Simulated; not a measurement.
# MoHO2Cl3 at 3 levels of theory: results, times and hardware

MoHO2Cl3 (SMILES [O]=[Mo]([OH])([Cl])([Cl])[Cl]) has 7 atoms, and is taken here as neutral and with spin multiplicity 3, which need not be its ground state. A run at the CCSD(T)/def2-SVP level (118 basis functions) took 2.8 min, on 2 threads of an Intel Xeon Platinum 8259CL (Cascade Lake). Every run below took under five minutes.

Neighbour distances: Mo–Cl 2.30 to 2.47 Å, Mo–O 1.64 to 1.87 Å, O–H 0.97 Å. Single points, computed with an electronic-structure code. Settings: unrestricted; core potential. Each one ran with 2 threads of an Intel Xeon Platinum 8259CL (Cascade Lake).
- MP2 (def2-TZVPP, 258 functions; 17 frozen orbitals): 96 s; energy −1598.15388 hartree, correlation energy −1.60044 hartree
- CCSD(T) (def2-SVP, 118 functions; 17 frozen orbitals): 2.8 min; energy −1597.06725 hartree, correlation energy −1.21177 hartree

No cost ratio is given, since the runs differ in settings.

Another geometry was used too. Neighbour distances: Mo–Cl 2.30 to 2.31 Å, Mo–O 1.64 to 1.85 Å, O–H 0.97 Å. Single point, run with an electronic-structure code. Settings: def2-SVPD (169 functions); unrestricted; core potential. PBE0 took 24 s on 2 threads of an Intel Xeon Platinum 8259CL (Cascade Lake). Result: energy −1598.82229 hartree.

The CCSD(T)/def2-SVP run was launched with `dft run input.yaml --threads 2 --pin off --max-ram 5220MiB --events-out events.jsonl --progress --plain --runs-dir runs`.

Each time is the wall time of a single run on a host shared with other jobs, which makes it rough. The program was a development build of December 2026, and later builds may differ in speed. Unless noted, its times include a search for a lower state from other starts. Results belong to these settings; their convergence is not shown here.
